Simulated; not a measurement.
# TiSiO4 at 4 levels of theory: results, times and hardware

The system is a crystal of composition TiSiO4. A run at the HSE06 level (12 atoms, 4×4×4 k mesh) finished in 81 s, on one NVIDIA H100 GPU and 2 threads of an AMD EPYC 7R13 (Zen 3).

Cell: 12 atoms, space group P2_12_12, edges of 4.694, 4.284 and 5.301 Å, angles of 90°, 8.88 Å³ per atom. Single points with forces, stress and bands on a path, run with an electronic-structure code. Settings: no spin polarisation. Hardware for each run: one NVIDIA H100 GPU and 2 threads of an AMD EPYC 7R13 (Zen 3).

| Method | Basis | k mesh | Gap (eV) | Pressure (GPa) | Largest force (eV/Å) | Wall time | Notes |
| --- | --- | --- | --- | --- | --- | --- | --- |
| PBE | PAW, 420 eV | 6×6×6 | 2.01 | 7.2 | 0.105 | 19 s | also fields on a grid |
| r²SCAN | PAW, 500 eV | 6×6×6 | 2.39 | 0.0 | 0.002 | 22 s |  |
| HSE06 | PAW, 420 eV | 4×4×4 | 3.66 | −2.6 | 0.169 | 81 s |  |
| PBE0 | PAW, 420 eV | 4×4×4 | 4.42 | −2.7 | 0.176 | 73 s |  |

No ratio to PBE is drawn for r²SCAN, HSE06 or PBE0, since the runs differ in settings.

Starting cell: 12 atoms, space group P2_12_12, edges of 4.734, 4.325 and 5.347 Å, angles of 90°, 9.12 Å³ per atom. Relaxation of cell and atoms, computed with an electronic-structure code. Settings: plane waves to 500 eV with PAW; a 6×6×4 k mesh; no spin polarisation. r²SCAN took 19 s on one NVIDIA H100 GPU and 2 threads of an AMD EPYC 7R13 (Zen 3). Result: relaxed volume 8.88 Å³/atom, gap 2.39 eV.

Each time is the wall time of a single run on a shared host, where other jobs can slow it. Other jobs may have used the GPU too. The times of the program are those of a development build of December 2026. Gaps are read on the k mesh, which can miss the band edges. The results hold for the settings shown, and need not be converged.
